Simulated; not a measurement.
# Sn3Bi2O3: results and run times by method

The system is a crystal of composition Sn3Bi2O3. A run at the r²SCAN level (8 atoms, 12×12×2 k mesh) needed 37 s, on 1 thread of an Arm Neoverse V2. Every run below took under five minutes.

Cell: 8 atoms, space group P-3m1, edges of 3.596, 3.596 and 15.675 Å, angles of 90°, 90° and 120°, 21.94 Å³ per atom. Single points with forces and stress, run with an electronic-structure code. Settings: a 12×12×2 k mesh; no spin polarisation. Each run used 1 thread of an Arm Neoverse V2.
- PBE (plane waves to 420 eV with PAW; also bands on a path, DOS, Bader charges, populations and fields on a grid): 2.0 min; no gap, pressure 0.0 GPa, largest force 0.000 eV/Å
- r²SCAN (plane waves to 500 eV with PAW): 37 s; no gap, pressure −2.3 GPa, largest force 0.295 eV/Å

No ratio is drawn from the two times, since the runs differ in settings.

The r²SCAN run was launched with `dft run input.yaml --threads 1 --pin off --max-ram 2560MiB --backend cpu --events-out ev --progress --plain --runs-dir out`.

Times are wall-clock times, each measured once on a host shared with other jobs, which makes it rough. The program was a development build of December 2026, and later builds may differ in speed. Results belong to these settings; their convergence is not shown here.
